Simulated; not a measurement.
# Timings for C3H5FOSi: PBE, CCSD(T) and more

C3H5FOSi has 11 atoms, and is taken here as neutral and with spin multiplicity 1. A run at the CCSD(T)/def2-TZVPP level (267 basis functions) finished in 2.0 min, on 4 threads of an Intel Xeon Platinum 8488C (Sapphire Rapids). Every run below took under five minutes.

Neighbour distances include: Si–C 1.86 to 1.87 Å, C–F 1.36 Å, C–O 1.16 Å, C–C 1.32 Å. Single points, computed with an electronic-structure code. Each one ran with 4 threads of an Intel Xeon Platinum 8488C (Sapphire Rapids).

| Method | Basis | Energy (hartree) | Correlation energy (hartree) | HOMO–LUMO gap (eV) | Dipole (D) | Wall time | Notes |
| --- | --- | --- | --- | --- | --- | --- | --- |
| PBE-D4 | def2-TZVPP (267 functions) | −581.50838 | – | 2.45 | 1.72 | 1.9 s | also forces |
| r²SCAN-D4 | def2-TZVPP (267 functions) | −581.80259 | – | 2.88 | 1.77 | 3.1 s | also forces |
| PBE0-D4 | def2-TZVPP (267 functions) | −581.53890 | – | 4.83 | – | 2.2 s |  |
| ωB97M-V | def2-TZVPP (267 functions) | −581.85520 | – | 9.28 | 1.75 | 7.5 s | also forces |
| ωB97X-V | def2-TZVPP (267 functions) | −581.83207 | – | 9.48 | – | 5.5 s |  |
| B2PLYP | def2-TZVPP (267 functions) | −581.64685 | – | – | – | 4.4 s | 10 frozen orbitals |
| MP2 | def2-QZVPP (505 functions) | −581.01184 | −1.15528 | – | – | 19 s | 10 frozen orbitals |
| CCSD(T) | def2-TZVPP (267 functions) | −580.98727 | −1.15257 | – | – | 2.0 min | 10 frozen orbitals |

At the same numerical settings on the same kind of machine, r²SCAN-D4/def2-TZVPP took about 1.6 times as long as PBE-D4/def2-TZVPP, and ωB97M-V/def2-TZVPP about 3.9 times. No ratio to PBE-D4/def2-TZVPP is drawn for the other higher levels, since the runs differ in settings.

The CCSD(T)/def2-TZVPP run was launched with `dft run in.yaml --threads 4 --pin off --events-out ev --progress --plain --max-ram 10444MiB`.

Each time is the wall time of a single run on a host shared with other jobs, which makes it rough. The times of the program are those of a development build of December 2026. Unless noted, its times include a search for a lower state from other starts. Results belong to these settings; their convergence is not shown here.
